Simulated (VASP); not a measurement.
# What PBE and r²SCAN cost for HfP

The system is a crystal of composition HfP. A run at the r²SCAN level (2 atoms, 12×12×12 k mesh) needed 2.5 min in VASP, with 1 MPI rank on an AMD EPYC 7R43 (Zen 3). Every run below took under five minutes.

Cell: 2 atoms, space group Fm-3m, edges of 3.705 Å, angles of 60°, 17.98 Å³ per atom. Single points, computed with VASP 6.6.1. Settings: plane waves to 520 eV with PAW (Hf_pv, P); no spin polarisation.

| Method | k mesh | Gap (eV) | Pressure (GPa) | Wall time | Hardware | Notes |
| --- | --- | --- | --- | --- | --- | --- |
| PBE | 6×6×6 | none | −0.5 | 6.9 s | 1 MPI rank, AMD EPYC 7R13 (Zen 3) |  |
| r²SCAN | 12×12×12 | none | −2.0 | 2.5 min | 1 MPI rank, AMD EPYC 7R43 (Zen 3) | also fields on a grid |

No cost ratio is given, since the runs differ in hardware and settings. The time of r²SCAN includes a first step with PBE, which took 31 s.

Each step of the r²SCAN run was launched with `mpirun -np 1 vasp_std > vasp.out`.

Times are wall-clock times, each measured once on a host shared with other jobs, which makes it rough. Results belong to these settings; their convergence is not shown here.
